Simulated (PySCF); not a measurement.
# How long does B3LYP take for C6H12SSi2?

C6H12SSi2 (SMILES C#C[SiH](S[SiH3])C1CCC1) has 21 atoms, and is taken here as neutral and with spin multiplicity 1. An NMR calculation at the B3LYP/pcSseg-1 level (234 basis functions) finished in 47 s in PySCF, on 1 thread of an Arm Neoverse V2. Every run below took under a minute.

Neighbour distances include: Si–S 2.15 Å, Si–C 1.84 to 1.87 Å, C–C 1.22 to 1.55 Å, Si–H 1.49 Å. NMR calculations, run with PySCF 2.14.0 (with in-house routines). Settings: pcSseg-1 (234 functions); density fitting. Each one ran with 1 thread of an Arm Neoverse V2.

| Method | Mean C shielding (ppm) | Mean H shielding (ppm) | HOMO–LUMO gap (eV) | Wall time | Notes |
| --- | --- | --- | --- | --- | --- |
| B3LYP | 131.4 | 28.45 | 6.39 | 47 s |  |
| PBE0 | 136.6 | 28.19 | 6.94 | 50 s | continuum solvent, dimethylsulfoxide |

No cost ratio is given, since the runs differ in settings.

Times are wall-clock times, each measured once on a host shared with other jobs, which makes it rough. The results hold for the settings shown, and need not be converged.
